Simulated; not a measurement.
# Timings for C4H3BN2S: r²SCAN, CCSD(T) and more

C4H3BN2S (SMILES Bc1nc(C#N)cs1) has 11 atoms, and is taken here as neutral and with spin multiplicity 1. A run at the CCSD(T)/def2-SVP level (131 basis functions) needed 69 s, on 2 threads of an Intel Xeon at 2.5 GHz (Skylake/Cascade Lake). Every run below took under five minutes.

Neighbour distances include: C–S 1.70 to 1.79 Å, C–N 1.17 to 1.36 Å, C–C 1.41 to 1.43 Å, B–C 1.54 Å. Single points, computed with an electronic-structure code. Each one ran with 2 threads of an Intel Xeon at 2.5 GHz (Skylake/Cascade Lake).
- MP2 (def2-TZVPP, 301 functions; 12 frozen orbitals): 47 s; energy −685.67260 hartree, correlation energy −1.27415 hartree
- CCSD(T) (def2-SVP, 131 functions; 12 frozen orbitals): 69 s; energy −685.05651 hartree, correlation energy −1.12353 hartree

No cost ratio is given, since the runs differ in settings.

Another geometry was used too. Neighbour distances include: C–S 1.70 to 1.79 Å, C–N 1.15 to 1.35 Å, C–C 1.38 to 1.41 Å, B–C 1.53 Å. Single point, run with an electronic-structure code. Settings: def2-SVP (131 functions); no search from other starts. r²SCAN-D4 took 6.9 s on 2 threads of an Intel Xeon at 2.5 GHz (Skylake/Cascade Lake). Result: energy −686.19568 hartree, HOMO–LUMO gap 3.62 eV.

The CCSD(T)/def2-SVP run was launched with `dft run input.yaml --threads 2 --pin off --max-ram 5220MiB --events-out events.jsonl --progress --plain --runs-dir runs`.

Times are wall-clock times, each measured once on a host shared with other jobs, which makes it rough. The program was a development build of December 2026, and later builds may differ in speed. Unless noted, its times include a search for a lower state from other starts. Results belong to these settings; their convergence is not shown here.
